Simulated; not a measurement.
# C2H8FInO at 2 levels of theory: results, times and hardware

C2H8FInO (SMILES [CH3][In-]([CH3])([OH2+])[F]) has 13 atoms, and is taken here as neutral and with spin multiplicity 3, which need not be its ground state. A run at the PBE0/def2-SVPD level (182 basis functions) needed 21 s, on 2 threads of an Arm Neoverse V1.

Neighbour distances include: In–F 2.06 Å, In–O 2.38 Å, In–C 2.14 to 2.15 Å, O–H 0.96 to 1.00 Å. Single point, computed with an electronic-structure code. Settings: def2-SVPD (182 functions); unrestricted; core potential. PBE0 took 21 s on 2 threads of an Arm Neoverse V1. Result: energy −445.62549 hartree.

Another geometry was used too. Neighbour distances include: In–F 2.06 Å, In–O 2.46 Å, In–C 2.23 Å, O–H 0.96 to 0.97 Å. Single point, computed with an electronic-structure code. Settings: def2-SVP (122 functions); unrestricted; no search from other starts; core potential. r²SCAN-D4 took 5.1 s on 2 threads of an Arm Neoverse V1. Result: energy −445.83521 hartree.

The PBE0/def2-SVPD run was launched with `dft run input.yaml --threads 2 --pin off --max-ram 5220MiB --events-out events.jsonl --progress --plain --runs-dir runs`.

Each time is the wall time of a single run on a shared host, where other jobs can slow it. The program was a development build of December 2026, and later builds may differ in speed. Unless noted, its times include a search for a lower state from other starts. The results hold for the settings shown, and need not be converged.
